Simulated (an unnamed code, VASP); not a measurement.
What HSE06 cost for Si18N24O

The system is a supercell of composition Si18N24O. A run at the HSE06 level (43 atoms, 1×1×1 shifted k mesh) finished in 9.1 s in the unnamed code, on one NVIDIA H100 GPU and 2 threads of an AMD EPYC 7R13 (Zen 3).

Cell: 43 atoms, edges of 7.625, 7.625 and 8.731 Å, angles of 90°, 90° and 120°, 10.22 Å³ per atom. Single points with forces, populations and analysis of states, run with the unnamed code. Settings: a 1×1×1 shifted k mesh; no spin polarisation; symmetry off. Each run used one NVIDIA H100 GPU and 2 threads of an AMD EPYC 7R13 (Zen 3).

Method  Basis        Gap (eV)  Largest force (eV/Å)  Wall time  Notes
r²SCAN  PAW, 500 eV  5.00      0.211                 5.2 s      also fields on a grid
HSE06   PAW, 420 eV  6.19      0.530                 9.1 s

No cost ratio is given, since the runs differ in settings.

Another structure of this composition: 43 atoms, edges of 7.663, 7.663 and 8.778 Å, angles of 90°, 90° and 120°, 10.38 Å³ per atom. Single point with forces and stress, run with VASP 6.6.1. Settings: plane waves to 520 eV with PAW (N, O, Si); a 1×1×1 shifted k mesh; no spin polarisation; symmetry off. PBE result: gap 4.27 eV, pressure 1.3 GPa, largest force 0.197 eV/Å.

The HSE06 run was launched with:
    dft run in.yaml --threads 2 --pin off --max-ram 20900MiB --runs-dir r --events-out ev --progress --plain --backend cuda --devices 0, --max-vram 18GiB

Each time is the wall time of a single run on a host shared with other jobs, which makes it rough. Other jobs may have used the GPU too. The times of the unnamed code are those of a development build of December 2026. Gaps lie between the cell's highest filled and lowest empty level on the k mesh. The 1×1×1 mesh is coarse, and a denser one would cost more. Results belong to these settings; their convergence is not shown here.
